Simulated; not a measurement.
# Si31C32O at 2 levels of theory: results, times and hardware

The system is a supercell of composition Si31C32O with a charge of −1 per cell. A run at the HSE06 level (64 atoms, 1×1×1 shifted k mesh) needed 29 s, on one NVIDIA GB300 GPU and 8 threads of an Arm Neoverse V2.

Cell: 64 atoms, edges of 8.714 Å, angles of 90°, 10.34 Å³ per atom. Single points with forces, populations and analysis of states, computed with an electronic-structure code. Settings: a 1×1×1 shifted k mesh; spin-polarised; symmetry off. Hardware for each run: one NVIDIA GB300 GPU and 8 threads of an Arm Neoverse V2.
- r²SCAN (plane waves to 500 eV with PAW): 7.2 s; gap 0.91 eV, largest force 0.374 eV/Å, net moment 1.00 μB
- HSE06 (plane waves to 420 eV with PAW): 29 s; gap 1.29 eV, largest force 0.551 eV/Å, net moment 1.00 μB

No ratio is drawn from the two times, since the runs differ in settings. At one k point in this cell, the results of HSE06 may be off.

The HSE06 run was launched with `dft run in.yaml --threads 8 --pin off --max-ram 76000MiB --runs-dir r --events-out ev --progress --plain --backend cuda --devices 0,`.

Each time is the wall time of a single run on a shared host, where other jobs can slow it. Other jobs may have used the GPU too. The program was a development build of December 2026, and later builds may differ in speed. With spin, its times can include a search for a lower state. Gaps lie between the cell's highest filled and lowest empty level on the k mesh. The 1×1×1 mesh is coarse, and a denser one would cost more. The results hold for the settings shown, and need not be converged.
